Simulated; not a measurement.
# The cost of calculations on Ga47SnN48

The system is a supercell of composition Ga47SnN48. A run at the HSE06 level (96 atoms, 1×1×1 shifted k mesh) finished in 1.7 min, on one NVIDIA H100 GPU and 4 threads of an AMD EPYC 7R13 (Zen 3), building on an earlier run. Every run below took under five minutes.

Cell: 96 atoms, edges of 11.150, 11.150 and 10.487 Å, angles of 90°, 90° and 120°, 11.76 Å³ per atom. Single points with forces, run with an electronic-structure code. Settings: spin-polarised; total moment held. Hardware for each run: one NVIDIA H100 GPU and 4 threads of an AMD EPYC 7R13 (Zen 3).
- PBE (plane waves to 420 eV with PAW (an earlier set); 2×2×2 shifted mesh; started from an earlier run; also populations, field gradients and analysis of states): 29 s; no gap, largest force 0.135 eV/Å, net moment 1.00 μB
- r²SCAN (plane waves to 500 eV with PAW (an earlier set); 1×1×1 shifted mesh): 6.4 s; gap 0.15 eV, largest force 0.103 eV/Å, net moment 1.00 μB
- HSE06 (plane waves to 420 eV with PAW (an earlier set); 1×1×1 shifted mesh; started from an earlier run; also populations, field gradients and analysis of states): 1.7 min; gap 0.46 eV, largest force 0.175 eV/Å, net moment 1.00 μB

No ratio to PBE is drawn for r²SCAN or HSE06, since the runs differ in settings. At one k point in this cell, the results of HSE06 may be off.

Each time is the wall time of a single run on a shared host, where other jobs can slow it. Other jobs may have used the GPU too. The program was a development build of December 2026, and later builds may differ in speed. With spin, its times can include a search for a lower state. Gaps lie between the cell's highest filled and lowest empty level on the k mesh. Results belong to these settings; their convergence is not shown here.
